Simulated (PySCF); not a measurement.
# What PBE and B3LYP cost for C4H3ClS

C4H3ClS (SMILES Clc1cccs1) has 9 atoms, and is taken here as neutral and with spin multiplicity 1. An NMR calculation at the B3LYP/pcSseg-2 level (272 basis functions) finished in 30 s in PySCF, on 1 thread of an Arm Neoverse V1. Every run below took under a minute.

Neighbour distances: C–Cl 1.71 Å, C–S 1.72 to 1.73 Å, C–C 1.37 to 1.42 Å, C–H 1.09 Å. NMR calculations, computed with PySCF 2.14.0 (with in-house routines). Settings: pcSseg-2 (272 functions); density fitting. Each one ran with 1 thread of an Arm Neoverse V1.
- LDA: 37 s; mean C shielding 39.1 ppm, mean H shielding 23.73 ppm, HOMO–LUMO gap 4.09 eV
- PBE: 46 s; mean C shielding 43.4 ppm, mean H shielding 24.18 ppm, HOMO–LUMO gap 4.10 eV
- B3LYP: 30 s; mean C shielding 39.7 ppm, mean H shielding 24.38 ppm, HOMO–LUMO gap 5.57 eV
- PBE0: 29 s; mean C shielding 45.4 ppm, mean H shielding 24.15 ppm, HOMO–LUMO gap 5.98 eV
- mPW1PW91: 29 s; mean C shielding 44.4 ppm, mean H shielding 24.22 ppm, HOMO–LUMO gap 5.98 eV

On like hardware and at like settings, PBE0 took about 0.64 times as long as PBE. A ratio under one can come from fewer iterations or a quieter host.

Each time is the wall time of a single run on a shared host, where other jobs can slow it. The results hold for the settings shown, and need not be converged.
